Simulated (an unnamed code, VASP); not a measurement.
# How long does r²SCAN take for Li3AlBi2?

The system is a crystal of composition Li3AlBi2. A relaxation of cell and atoms at the r²SCAN level (6 atoms, 7×7×4 k mesh) finished in 2.3 min in the unnamed code, on 2 threads of an Intel Xeon Platinum 8375C (Ice Lake), building on an earlier run.

Starting cell: 6 atoms, space group P-3m1, edges of 4.507, 4.507 and 7.203 Å, angles of 90°, 90° and 60°, 21.12 Å³ per atom. Relaxation of cell and atoms, computed with the unnamed code. Further output: DOS, Bader charges, populations and fields on a grid. Settings: plane waves to 500 eV with PAW; a 7×7×4 k mesh; no spin polarisation; started from an earlier run. r²SCAN took 2.3 min on 2 threads of an Intel Xeon Platinum 8375C (Ice Lake). Result: relaxed volume 20.54 Å³/atom, no gap.

The starting cell is the same as at the start above. Relaxation of cell and atoms, computed with VASP 6.6.1. Settings: plane waves to 750 eV with PAW (Al, Bi_d, Li_sv); a 5×5×3 k mesh; no spin polarisation; revPBE. Result: relaxed volume 21.51 Å³/atom, no gap.

The r²SCAN run was launched with `dft run input.yaml --threads 2 --pin off --max-ram 3584MiB --backend cpu --events-out ev --progress --plain --runs-dir out`.

Times are wall-clock times, each measured once on a host shared with other jobs, which makes it rough. The unnamed code was a development build of December 2026, and later builds may differ in speed. Results belong to these settings; their convergence is not shown here.
